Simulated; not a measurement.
# The cost of calculations on GaPNHF

GaPNHF (SMILES F[P]1[N]=[Ga-2]1.[H+]) has 5 atoms, and is taken here with a charge of −1 and with spin multiplicity 1. A run at the r²SCAN-D4/def2-SVPD level (113 basis functions) finished in 2.2 s, on 2 threads of an Arm Neoverse V1. Every run below took under ten seconds.

Neighbour distances: Ga–P 2.71 Å, Ga–N 1.97 Å, P–F 1.80 Å, P–N 1.52 Å. No bond of normal length joins GaPNF and H, which come within 2.11 Å. Single points, run with an electronic-structure code. Each one ran with 2 threads of an Arm Neoverse V1.
- r²SCAN-D4 (def2-SVPD, 113 functions; no search from other starts): 2.2 s; energy −2420.88575 hartree
- HF (STO-3G, 38 functions): 0.64 s; energy −2389.83489 hartree

No ratio is drawn from the two times, since the runs differ in settings.

The r²SCAN-D4/def2-SVPD run was launched with `dft run input.yaml --threads 2 --pin off --max-ram 4350MiB --events-out events.jsonl --progress --plain --runs-dir runs`.

Times are wall-clock times, each measured once on a host shared with other jobs, which makes it rough. The times of the program are those of a development build of December 2026. Unless noted, its times include a search for a lower state from other starts. Results belong to these settings; their convergence is not shown here.
